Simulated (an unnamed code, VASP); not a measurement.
# Y3Ge: results and run times by method

The system is a crystal of composition Y3Ge. A relaxation of cell and atoms at the r²SCAN level (4 atoms, 8×8×8 k mesh) took 12 min in VASP, with 1 MPI rank on an Intel Xeon.

Starting cell: 4 atoms, space group Pm-3m, edges of 4.733 Å, angles of 90°, 26.51 Å³ per atom. Relaxation of cell and atoms, computed with VASP 6.6.1. Settings: plane waves to 550 eV with PAW (Ge_d, Y_sv); an 8×8×8 k mesh; no spin polarisation. r²SCAN took 12 min with 1 MPI rank on an Intel Xeon. Result: relaxed volume 25.72 Å³/atom, no gap.

The time of r²SCAN includes a first relaxation with PBE, which took 2.1 min.

Starting cell: 4 atoms, space group Pm-3m, edges of 4.982 Å, angles of 90°, 30.91 Å³ per atom. Relaxation of cell and atoms, run with the unnamed code. Settings: plane waves to 420 eV with PAW; a 4×4×4 k mesh; no spin polarisation; PBE. Result: relaxed volume 42.58 Å³/atom, no gap.

Each step of the r²SCAN run was launched with `mpirun -np 1 vasp_std > vasp.out`.

Each time is the wall time of a single run on a host shared with other jobs, which makes it rough. The results hold for the settings shown, and need not be converged.
